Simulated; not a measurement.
BGe: results and run times by method

BGe has 2 atoms, and is taken here with a charge of −1 and with spin multiplicity 5, which need not be its ground state. A run at the CCSDT(Q)/aug-cc-pVDZ level (59 basis functions) took 65 s, on 1 thread of an Arm Neoverse V1. Every run below took under five minutes.

Neighbour distances: B–Ge 1.92 Å. Single points, run with an electronic-structure code.

Method    Basis                        Energy (hartree)  Correlation energy (hartree)  Wall time  Hardware                                            Notes
LDA       aug-cc-pVDZ (59 functions)   −2098.20376       –                             4.5 s      1 thread, Arm Neoverse V1                           unrestricted
PBE       aug-cc-pVDZ (59 functions)   −2101.29871       –                             10 s       1 thread, Arm Neoverse V1                           unrestricted
r²SCAN    aug-cc-pVDZ (59 functions)   −2101.62692       –                             22 s       1 thread, Arm Neoverse V1                           unrestricted
HF        aug-cc-pVDZ (59 functions)   −2099.87660       –                             6.5 s      1 thread, Arm Neoverse V1                           unrestricted
B3LYP     aug-cc-pVDZ (59 functions)   −2101.69736       –                             12 s       1 thread, Arm Neoverse V1                           unrestricted
PBE0      aug-cc-pVDZ (59 functions)   −2101.35465       –                             7.5 s      1 thread, Arm Neoverse V1                           unrestricted
ωB97M-V   aug-cc-pVDZ (59 functions)   −2101.52091       –                             31 s       1 thread, Arm Neoverse V1                           unrestricted
B2PLYP    aug-cc-pVDZ (59 functions)   −2101.19887       –                             12 s       1 thread, Arm Neoverse V1                           15 frozen orbitals; unrestricted
MP2       6-31G* (50 functions)        −2099.87591       −0.27939                      1.5 s      1 thread, Arm Neoverse V1                           10 frozen orbitals; restricted open-shell
RPA@PBE   aug-cc-pVDZ (59 functions)   −2100.09583       −0.24524                      15 s       1 thread, Arm Neoverse V1                           15 frozen orbitals; unrestricted
CCSD(T)   aug-cc-pVDZ (59 functions)   −2100.02264       −0.14604                      28 s       1 thread, Arm Neoverse V1                           15 frozen orbitals; unrestricted
CCSD(T)   aug-cc-pVTZ (105 functions)  −2100.11852       −0.16999                      18 s       1 × NVIDIA H100 + 2 threads, AMD EPYC 7R13 (Zen 3)  15 frozen orbitals; unrestricted; also forces
CCSDT(Q)  aug-cc-pVDZ (59 functions)   −2100.02479       −0.14819                      65 s       1 thread, Arm Neoverse V1                           15 frozen orbitals; unrestricted

No ratio to PBE/aug-cc-pVDZ is drawn for the higher levels, because of different hardware or settings or searches for a lower state. The highest filled level lies above zero in at least one run, where the extra charge is then held only by the finite basis. CCSDT(Q)/aug-cc-pVDZ lies 2.15 millihartree below CCSD(T)/aug-cc-pVDZ. The T1 diagnostic reaches 0.051, so coupled cluster is less dependable here than usual.

The CCSDT(Q)/aug-cc-pVDZ run was launched with:
    dft run in.yaml --threads 1 --pin off --events-out ev --progress --plain --max-ram 2393MiB

Each time is the wall time of a single run on a shared host, where other jobs can slow it. Other jobs may have used the GPU too. The program was a development build of December 2026, and later builds may differ in speed. Unless noted, its times include a search for a lower state from other starts. Results belong to these settings; their convergence is not shown here.
